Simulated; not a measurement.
# ScF6 at 2 levels of theory: results, times and hardware

The system is a crystal of composition ScF6. A run at the r²SCAN level (14 atoms, 6×6×4 k mesh) took 15 s, on 1 thread of an AMD EPYC 9R45 (Zen 5). Every run below took under a minute.

Cell: 14 atoms, space group P-31m, edges of 5.698, 5.698 and 9.106 Å, angles of 90°, 90° and 120°, 18.29 Å³ per atom. Single points with forces and stress, run with an electronic-structure code. Settings: no spin polarisation. Each run used 1 thread of an AMD EPYC 9R45 (Zen 5).
- PBE (plane waves to 420 eV with PAW; 3×3×2 mesh): 1.8 s; gap 3.17 eV, pressure 0.0 GPa, largest force 0.003 eV/Å
- r²SCAN (plane waves to 500 eV with PAW; 6×6×4 mesh): 15 s; gap 4.06 eV, pressure −2.1 GPa, largest force 0.633 eV/Å

No ratio is drawn from the two times, since the runs differ in settings.

The r²SCAN run was launched with `dft run input.yaml --threads 1 --pin off --max-ram 2560MiB --backend cpu --events-out ev --progress --plain --runs-dir out`.

Each time is the wall time of a single run on a shared host, where other jobs can slow it. The program was a development build of December 2026, and later builds may differ in speed. Gaps are read on the k mesh, which can miss the band edges. The results hold for the settings shown, and need not be converged.
